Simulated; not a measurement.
# What PBE and r²SCAN cost for LuSc

The system is a crystal of composition LuSc. A run at the r²SCAN level (4 atoms, 8×10×6 k mesh) finished in 71 s, on 1 thread of an Intel Xeon at 2.7 GHz. Every run below took under five minutes.

Cell: 4 atoms, space group Pmma, edges of 5.309, 3.422 and 5.906 Å, angles of 90°, 26.83 Å³ per atom. Single points with forces and stress, computed with an electronic-structure code. Settings: an 8×10×6 k mesh; no spin polarisation. Each run used 1 thread of an Intel Xeon at 2.7 GHz.
- PBE (plane waves to 420 eV with PAW; also bands on a path, DOS, Bader charges, populations and fields on a grid): 2.1 min; no gap, pressure 0.0 GPa, largest force 0.000 eV/Å
- r²SCAN (plane waves to 500 eV with PAW): 71 s; no gap, pressure 0.2 GPa, largest force 0.021 eV/Å

No cost ratio is given, since the runs differ in settings.

The r²SCAN run was launched with `dft run input.yaml --threads 1 --pin off --max-ram 2560MiB --backend cpu --events-out ev --progress --plain --runs-dir out`.

Each time is the wall time of a single run on a host shared with other jobs, which makes it rough. The program was a development build of December 2026, and later builds may differ in speed. The results hold for the settings shown, and need not be converged.
